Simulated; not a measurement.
CH2SSi2: results and run times by method

CH2SSi2 (SMILES [C+]1=[SiH-]2S[SiH]12) has 6 atoms, and is taken here as neutral and with spin multiplicity 1. A run at the r²SCAN-D4/def2-SVP level (78 basis functions) needed 1.3 s, on 2 threads of an Arm Neoverse V1. Every run below took under ten seconds.

Neighbour distances: Si–S 2.21 Å, Si–Si 2.54 Å, Si–C 1.82 Å, Si–H 1.45 to 1.46 Å. Single points, run with an electronic-structure code. Each one ran with 2 threads of an Arm Neoverse V1.

Method     Basis                    Energy (hartree)  Wall time  Notes
r²SCAN-D4  def2-SVP (78 functions)  −1015.91977       1.3 s      no search from other starts
HF         STO-3G (34 functions)    −1002.69475       0.14 s

No ratio is drawn from the two times, since the runs differ in settings.

The r²SCAN-D4/def2-SVP run was launched with:
    dft run input.yaml --threads 2 --pin off --max-ram 4350MiB --events-out events.jsonl --progress --plain --runs-dir runs

Times are wall-clock times, each measured once on a host shared with other jobs, which makes it rough. The times of the program are those of a development build of December 2026. Unless noted, its times include a search for a lower state from other starts. Results belong to these settings; their convergence is not shown here.
